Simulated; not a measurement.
# LaTaO4 at 2 levels of theory: results, times and hardware

The system is a crystal of composition LaTaO4. A relaxation of cell and atoms at the r²SCAN+rVV10 level (6 atoms, 8×8×6 k mesh) took 3.3 min, on 2 threads of an Intel Xeon 6975P-C (Granite Rapids). Every run below took under five minutes.

Starting cell: 6 atoms, space group C2/m, edges of 5.498, 5.498 and 6.210 Å, angles of 124.7°, 124.7° and 34.7°, 14.29 Å³ per atom. Relaxation of cell and atoms, run with an electronic-structure code. Settings: plane waves to 500 eV with PAW; an 8×8×6 k mesh; no spin polarisation. r²SCAN+rVV10 took 3.3 min on 2 threads of an Intel Xeon 6975P-C (Granite Rapids). Result: relaxed volume 13.14 Å³/atom, gap 2.48 eV.

Starting cell: 6 atoms, space group P1, edges of 5.566, 5.569 and 6.231 Å, angles of 124.7°, 124.2° and 34.2°, 14.60 Å³ per atom. Relaxation of cell and atoms, run with an electronic-structure code. Settings: plane waves to 420 eV with PAW; a 6×6×4 k mesh; no spin polarisation. PBEsol took 3.5 min on 2 threads of an Intel Xeon 6975P-C (Granite Rapids). Result: relaxed volume 17.52 Å³/atom, gap 3.95 eV.

The r²SCAN+rVV10 run was launched with `dft run input.yaml --threads 2 --pin off --max-ram 2211MiB --backend cpu --events-out ev --progress --plain --runs-dir out`.

Times are wall-clock times, each measured once on a host shared with other jobs, which makes it rough. The times of the program are those of a development build of December 2026. Gaps are read on the k mesh, which can miss the band edges. The results hold for the settings shown, and need not be converged.
